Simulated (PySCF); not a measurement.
Timings for C6H8B2: revPBE and PBE0

C6H8B2 (SMILES BC1=CC(=C)C=C1B) has 16 atoms, and is taken here as neutral and with spin multiplicity 1. An NMR calculation at the PBE0/pcSseg-1 level (176 basis functions) needed 73 s in PySCF, on 1 thread of an Intel Xeon at 2.5 GHz.

Neighbour distances: C–C 1.34 to 1.49 Å, B–C 1.54 Å, C–H 1.08 Å, B–H 1.17 Å. NMR calculation with field gradients, a triplet excitation and fields on a grid, computed with PySCF 2.14.0 (with in-house routines). Settings: pcSseg-1 (176 functions); density fitting. PBE0 took 73 s on 1 thread of an Intel Xeon at 2.5 GHz. Result: mean C shielding 28.1 ppm, mean H shielding 24.45 ppm, HOMO–LUMO gap 3.97 eV.

Neighbour distances: C–C 1.34 to 1.49 Å, B–C 1.54 Å, C–H 1.08 Å, B–H 1.17 Å. NMR calculation, run with PySCF 2.14.0 (with in-house routines). Settings: pcSseg-1 (176 functions); density fitting. revPBE took 25 s on 1 thread of an Intel Xeon Platinum 8581C (Emerald Rapids). Result: mean C shielding 27.0 ppm, mean H shielding 24.54 ppm, HOMO–LUMO gap 2.22 eV.

Times are wall-clock times, each measured once on a host shared with other jobs, which makes it rough. The results hold for the settings shown, and need not be converged.
